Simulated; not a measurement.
# What PBE and PBE0 cost for Ti2Se2

Ti2Se2 has 4 atoms, and is taken here as neutral and with spin multiplicity 1. A run at the PBE0-D4/def2-TZVP level (186 basis functions) finished in 7.0 s, on 4 threads of an Arm Neoverse V1.

Neighbour distances: Ti–Se 2.38 Å, Ti–Ti 2.38 Å. Single points, computed with an electronic-structure code. Settings: def2-TZVP (186 functions); no search from other starts. Each one ran with 4 threads of an Arm Neoverse V1.
- PBE-D4 (started from an earlier run): 3.6 s; energy −6501.00443 hartree, HOMO–LUMO gap 0.80 eV
- r²SCAN-D4 (started from an earlier run): 9.0 s; energy −6502.05554 hartree, HOMO–LUMO gap 1.11 eV
- PBE0-D4: 7.0 s; energy −6501.14426 hartree, HOMO–LUMO gap 2.61 eV

No ratio to PBE-D4 is drawn for r²SCAN-D4 or PBE0-D4, because of different settings or a start from an earlier run.

The PBE0-D4 run was launched with `dft run in.yaml --threads 4 --pin off --events-out ev --progress --plain --max-ram 4787MiB`.

Times are wall-clock times, each measured once on a shared host, where other jobs can slow it. The program was a development build of December 2026, and later builds may differ in speed. Results belong to these settings; their convergence is not shown here.
